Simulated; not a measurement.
# The cost of calculations on C3H5NS

C3H5NS (SMILES CC(=N)C=S) has 10 atoms, and is taken here as neutral and with spin multiplicity 1. A run at the CCSD(T)/def2-TZVPP level (236 basis functions) took 75 s, on 4 threads of an AMD EPYC 7B13 (Zen 3). Every run below took under five minutes.

Neighbour distances include: C–S 1.61 Å, C–N 1.27 Å, C–C 1.49 Å, N–H 1.03 Å. Single points, computed with an electronic-structure code. Each run used 4 threads of an AMD EPYC 7B13 (Zen 3).

| Method | Basis | Energy (hartree) | Correlation energy (hartree) | HOMO–LUMO gap (eV) | Dipole (D) | Wall time | Notes |
| --- | --- | --- | --- | --- | --- | --- | --- |
| LDA | def2-TZVPP (236 functions) | −567.40450 | – | 1.63 | – | 1.1 s |  |
| BLYP-D4 | def2-TZVPP (236 functions) | −570.26240 | – | 1.71 | – | 1.6 s |  |
| B97M-V | def2-TZVPP (236 functions) | −570.20488 | – | 2.14 | – | 5.5 s |  |
| r²SCAN-D4 | def2-TZVPP (236 functions) | −570.18265 | – | 1.97 | 2.27 | 3.2 s | also forces |
| HSE06-D4 | def2-TZVPP (236 functions) | −569.95232 | – | 3.05 | – | 2.4 s |  |
| PBE0-D4 | def2-TZVPP (236 functions) | −569.96964 | – | 3.83 | – | 2.1 s |  |
| r²SCAN0-D4 | def2-TZVPP (236 functions) | −570.15411 | – | 4.00 | – | 3.2 s |  |
| B2PLYP | def2-TZVPP (236 functions) | −570.03623 | – | – | – | 4.4 s | 9 frozen orbitals |
| MP2 | def2-QZVPP (448 functions) | −569.47102 | −0.92267 | – | – | 22 s | 9 frozen orbitals |
| RPA@PBE | def2-TZVPP (236 functions) | −569.87846 | −1.40283 | – | – | 4.5 s | 9 frozen orbitals |
| CCSD(T) | def2-TZVPP (236 functions) | −569.47535 | −0.94565 | – | – | 75 s | 9 frozen orbitals |

On like hardware and at like settings, B2PLYP/def2-TZVPP took about 4.0 times as long as LDA/def2-TZVPP, RPA@PBE/def2-TZVPP about 4.1 times and CCSD(T)/def2-TZVPP about 68 times. No ratio to LDA/def2-TZVPP is drawn for r²SCAN-D4/def2-TZVPP or MP2/def2-QZVPP, since the runs differ in settings.

The CCSD(T)/def2-TZVPP run was launched with `dft run in.yaml --threads 4 --pin off --events-out ev --progress --plain --max-ram 10444MiB`.

Times are wall-clock times, each measured once on a shared host, where other jobs can slow it. The times of the program are those of a development build of December 2026. Unless noted, its times include a search for a lower state from other starts. The results hold for the settings shown, and need not be converged.
